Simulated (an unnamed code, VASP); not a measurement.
# KSiCl3: results and run times by method

The system is a crystal of composition KSiCl3. A run at the PBE0 level (5 atoms, 2×2×2 k mesh) finished in 2.0 min in VASP, with 1 MPI rank on an Intel Xeon Platinum 8488C (Sapphire Rapids).

Cell: 5 atoms, space group Pm-3m, edges of 5.210 Å, angles of 90°, 28.28 Å³ per atom. Single points with fields on a grid, run with VASP 6.6.1. Settings: no spin polarisation.

| Method | Basis | k mesh | Gap (eV) | Pressure (GPa) | Wall time | Hardware |
| --- | --- | --- | --- | --- | --- | --- |
| PBE | PAW (Cl, K_sv, Si), 520 eV | 5×5×5 | 1.68 | −1.4 | 36 s | 1 MPI rank, AMD EPYC 7R43 (Zen 3) |
| PBE0 | PAW (Cl, K_sv, Si), 400 eV | 2×2×2 | 1.47 | 0.6 | 2.0 min | 1 MPI rank, Intel Xeon Platinum 8488C (Sapphire Rapids) |

No ratio is drawn from the two times, since the runs differ in hardware and settings. The time of PBE0 includes a first step with PBE, which took 9.0 s.

Another cell: 5 atoms, space group Pm-3m, edges of 5.123 Å, angles of 90°, 26.89 Å³ per atom. Single points with forces, stress, bands on a path, DOS, Bader charges, populations and fields on a grid, run with the unnamed code. Settings: an 8×8×8 k mesh; no spin polarisation. Each one ran with 1 thread of an Arm Neoverse V2.

| Method | Basis | Gap (eV) | Pressure (GPa) |
| --- | --- | --- | --- |
| PBE | PAW, 420 eV | none | 0.0 |
| r²SCAN | PAW, 500 eV | none | −0.7 |

Each step of the PBE0 run was launched with `mpirun -np 1 vasp_std > vasp.out`.

Each time is the wall time of a single run on a shared host, where other jobs can slow it. The unnamed code was a development build of December 2026. Gaps are read on the k mesh, which can miss the band edges. The results hold for the settings shown, and need not be converged.
